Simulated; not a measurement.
Timings for C2H15AlN4O3Ti: PBE, CCSD(T) and more

C2H15AlN4O3Ti has 26 atoms, and is taken here as neutral and with spin multiplicity 1. A run at the CCSD(T)/def2-TZVP level (432 basis functions) finished in 48 s, on one NVIDIA H100 GPU and 4 threads of an AMD EPYC 7R13 (Zen 3). Every run below took under a minute.

Neighbour distances include: Ti–O 2.57 Å, Ti–N 1.87 to 1.94 Å, Ti–C 2.93 Å, Al–O 1.69 to 1.73 Å. The geometry comes from a search for a transition state. Single points, computed with an electronic-structure code. Each run used one NVIDIA H100 GPU and 4 threads of an AMD EPYC 7R13 (Zen 3).

Method     Basis                      Energy (hartree)  Dipole (D)  Wall time  Notes
LDA        def2-TZVPP                 −1615.12384       3.80        2.4 s      also forces
PBE-D4     def2-TZVPP                 −1621.42649       3.61        2.8 s      also forces
B97M-V     def2-TZVPP                 −1621.98925       3.49        4.8 s      also forces
r²SCAN-D4  def2-TZVPP                 −1622.05028       3.66        3.2 s      also forces
B3LYP-D4   def2-TZVPP                 −1622.45927       3.69        3.8 s      also forces
PBE0-D4    def2-TZVPP                 −1621.46580       3.68        3.3 s      also forces
ωB97M-V    def2-TZVPP                 −1622.08153       3.65        5.7 s      also forces
PBE-QIDH   def2-TZVPP                 −1621.17748       –           4.3 s
MP2        def2-TZVPP                 −1620.17491       –           2.5 s
CCSD(T)    def2-TZVP (432 functions)  −1620.22657       –           48 s

No ratio to PBE-D4/def2-TZVPP is drawn for the higher levels, because of different settings or a GPU on a shared host.

Each time is the wall time of a single run on a host shared with other jobs, which makes it rough. Other jobs may have used the GPU too. The times of the program are those of a development build of December 2026. Unless noted, its times include a search for a lower state from other starts. Results belong to these settings; their convergence is not shown here.
